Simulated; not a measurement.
# C3H8Al: results and run times by method

C3H8Al (SMILES CC[CH][AlH2]) has 12 atoms, and is taken here as neutral and with spin multiplicity 2. A run at the r²SCAN-D4/def2-SVP level (100 basis functions) took 8.7 s, on 2 threads of an AMD EPYC (Zen 3).

Neighbour distances: Al–C 1.95 Å, C–C 1.49 to 1.53 Å, Al–H 1.55 Å, C–H 1.09 to 1.10 Å. Single points, computed with an electronic-structure code. Settings: unrestricted. Each one ran with 2 threads of an AMD EPYC (Zen 3).

| Method | Basis | Energy (hartree) | Wall time | Notes |
| --- | --- | --- | --- | --- |
| r²SCAN-D4 | def2-SVP (100 functions) | −361.22081 | 8.7 s | no search from other starts |
| HF | STO-3G (32 functions) | −355.84465 | 1.1 s |  |

No cost ratio is given, since the runs differ in settings.

The r²SCAN-D4/def2-SVP run was launched with `dft run input.yaml --threads 2 --pin off --max-ram 4350MiB --events-out events.jsonl --progress --plain --runs-dir runs`.

Times are wall-clock times, each measured once on a shared host, where other jobs can slow it. The times of the program are those of a development build of December 2026. Unless noted, its times include a search for a lower state from other starts. The results hold for the settings shown, and need not be converged.
